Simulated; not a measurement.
What PBE and RPA@PBE cost for B3N3H6Cl6

B3N3H6Cl6 has 18 atoms, and is taken here as neutral and with spin multiplicity 1. A run at the RPA@PBE/def2-SVP level (222 basis functions) took 13 s, on 4 threads of an Arm Neoverse V1, building on an earlier run. Every run below took under a minute.

Neighbour distances: B–Cl 1.81 to 1.85 Å, B–N 1.58 Å, N–H 1.02 Å. Single points, run with an electronic-structure code. Settings: no search from other starts. Hardware for each run: 4 threads of an Arm Neoverse V1.

Method     Basis                      Energy (hartree)  Correlation energy (hartree)  HOMO–LUMO gap (eV)  Dipole (D)  Wall time  Notes
PBE-D4     def2-SVP (222 functions)   −3001.63440       –                             6.13                –           6.0 s      started from an earlier run
r²SCAN-D4  def2-TZVP (444 functions)  −3003.95332       –                             6.53                2.95        32 s       started from an earlier run; also forces
HF         6-31G (144 functions)      −2998.01329       –                             15.41               –           2.8 s
B3LYP-D4   6-31G (144 functions)      −3003.93408       –                             8.09                –           5.5 s
PBE0-D4    def2-SVP (222 functions)   −3001.90385       –                             8.45                –           9.5 s      started from an earlier run
MP2        def2-SVP (222 functions)   −2998.91745       −1.60488                      –                   –           8.0 s      36 frozen orbitals; started from an earlier run
RPA@PBE    def2-SVP (222 functions)   −2999.73773       −2.51451                      –                   –           13 s       36 frozen orbitals; started from an earlier run

With matching settings and hardware, B3LYP-D4/6-31G took about 2.0 times as long as HF/6-31G. No ratio to HF/6-31G is drawn for PBE0-D4/def2-SVP, MP2/def2-SVP or RPA@PBE/def2-SVP, since the runs differ in settings.

The RPA@PBE/def2-SVP run was launched with:
    dft run in.yaml --threads 4 --pin off --events-out ev --progress --plain --max-ram 6963MiB

Times are wall-clock times, each measured once on a shared host, where other jobs can slow it. The program was a development build of December 2026, and later builds may differ in speed. The results hold for the settings shown, and need not be converged.
